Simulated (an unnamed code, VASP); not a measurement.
# How long does PBE0 take for SrCu2Sn2?

The system is a crystal of composition SrCu2Sn2. A run at the PBE0 level (5 atoms, 3×3×2 k mesh) took 52 min in VASP, with 4 MPI ranks on an Intel Xeon Platinum 8375C (Ice Lake).

Starting cell: 5 atoms, space group I4/mmm, edges of 6.536 Å, angles of 140.8°, 140.8° and 56.6°, 22.14 Å³ per atom. Relaxation of cell and atoms, computed with the unnamed code. Further output: fields on a grid. Settings: plane waves to 420 eV with PAW; a 12×12×12 k mesh; no spin polarisation; PBE. Result: relaxed volume 23.10 Å³/atom, no gap.

Another cell: 5 atoms, space group I4/mmm, edges of 4.454, 4.454 and 6.495 Å, angles of 69.9°, 69.9° and 90°, 22.54 Å³ per atom. Single point with forces, stress and populations, run with VASP 6.6.1. Settings: plane waves to 520 eV with PAW (Cu, Sn_d, Sr_sv); a 3×3×2 k mesh; spin-polarised; symmetry off. PBE0 took 52 min with 4 MPI ranks on an Intel Xeon Platinum 8375C (Ice Lake). Result: no gap, pressure 1.7 GPa, largest force 4.561 eV/Å, net moment 0.11 μB.

The forces show that the atoms are well away from equilibrium. The time of PBE0 includes a first step with PBE, which took 50 s.

Each step of the PBE0 run was launched with `mpirun -np 4 vasp_std > vasp.out`.

Times are wall-clock times, each measured once on a host shared with other jobs, which makes it rough. The unnamed code was a development build of December 2026. The 3×3×2 mesh is coarse, and a denser one would cost more. The results hold for the settings shown, and need not be converged.
